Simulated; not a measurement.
# AlBSi2H5F at 3 levels of theory: results, times and hardware

AlBSi2H5F has 10 atoms, and is taken here as neutral and with spin multiplicity 1. A run at the CCSD(T)/def2-SVP level (107 basis functions) finished in 3.9 s, on 2 threads of an Intel Xeon 6975P-C (Granite Rapids).

Neighbour distances include: Si–Si 2.32 Å, Al–Si 2.41 to 2.62 Å, Si–F 1.64 Å, B–Si 1.90 Å. Single points, run with an electronic-structure code. Each run used 2 threads of an Intel Xeon 6975P-C (Granite Rapids).

| Method | Basis | Energy (hartree) | Correlation energy (hartree) | HOMO–LUMO gap (eV) | Dipole (D) | Wall time | Notes |
| --- | --- | --- | --- | --- | --- | --- | --- |
| PBE0 | def2-TZVPD (251 functions) | −948.71800 | – | 4.39 | 0.84 | 6.0 s | also forces |
| MP2 | def2-TZVPP (258 functions) | −947.56883 | −0.68075 | – | – | 4.5 s | 17 frozen orbitals |
| CCSD(T) | def2-SVP (107 functions) | −947.04805 | −0.61003 | – | – | 3.9 s | 17 frozen orbitals |

No ratio to PBE0/def2-TZVPD is drawn for MP2/def2-TZVPP or CCSD(T)/def2-SVP, since the runs differ in settings.

The CCSD(T)/def2-SVP run was launched with `dft run input.yaml --threads 2 --pin off --max-ram 4350MiB --events-out events.jsonl --progress --plain --runs-dir runs`.

Each time is the wall time of a single run on a shared host, where other jobs can slow it. The times of the program are those of a development build of December 2026. Unless noted, its times include a search for a lower state from other starts. The results hold for the settings shown, and need not be converged.
